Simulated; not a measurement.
# How long does CCSD(T) take for CH5NSiTe?

CH5NSiTe (SMILES N=C[Te][SiH3]) has 9 atoms, and is taken here as neutral and with spin multiplicity 1. A run at the CCSD(T)/def2-TZVPP level (224 basis functions) needed 88 s, on 4 threads of an Arm Neoverse V2. Every run below took under five minutes.

Neighbour distances include: Si–Te 2.49 Å, C–Te 2.14 Å, C–N 1.25 Å, Si–H 1.48 to 1.49 Å. Single points, run with an electronic-structure code. Settings: core potential. Each run used 4 threads of an Arm Neoverse V2.

| Method | Basis | Energy (hartree) | Correlation energy (hartree) | HOMO–LUMO gap (eV) | Dipole (D) | Wall time | Notes |
| --- | --- | --- | --- | --- | --- | --- | --- |
| PBE-D4 | def2-TZVPP (224 functions) | −653.14712 | – | 3.74 | 1.36 | 1.8 s | also forces |
| r²SCAN-D4 | def2-TZVPP (224 functions) | −653.43945 | – | 4.16 | 1.39 | 3.5 s | also forces |
| B3LYP-D4 | def2-TZVPP (224 functions) | −653.54255 | – | 5.09 | 1.53 | 3.0 s | also forces |
| PBE0-D4 | def2-TZVPP (224 functions) | −653.19469 | – | 5.50 | – | 2.0 s |  |
| ωB97X-V | def2-TZVPP (224 functions) | −653.31865 | – | 9.61 | – | 5.0 s |  |
| B2PLYP | def2-TZVPP (224 functions) | −653.03536 | – | – | – | 3.8 s | 11 frozen orbitals |
| MP2 | def2-QZVPP (416 functions) | −652.35872 | −1.15278 | – | – | 12 s | 11 frozen orbitals |
| CCSD(T) | def2-TZVPP (224 functions) | −652.19200 | −1.00126 | – | – | 88 s | 11 frozen orbitals |

On like hardware and at like settings, r²SCAN-D4/def2-TZVPP took about 1.9 times as long as PBE-D4/def2-TZVPP, and B3LYP-D4/def2-TZVPP about 1.6 times. No ratio to PBE-D4/def2-TZVPP is drawn for the other higher levels, since the runs differ in settings.

The CCSD(T)/def2-TZVPP run was launched with `dft run in.yaml --threads 4 --pin off --events-out ev --progress --plain --max-ram 10444MiB`.

Times are wall-clock times, each measured once on a host shared with other jobs, which makes it rough. The times of the program are those of a development build of December 2026. Unless noted, its times include a search for a lower state from other starts. Results belong to these settings; their convergence is not shown here.
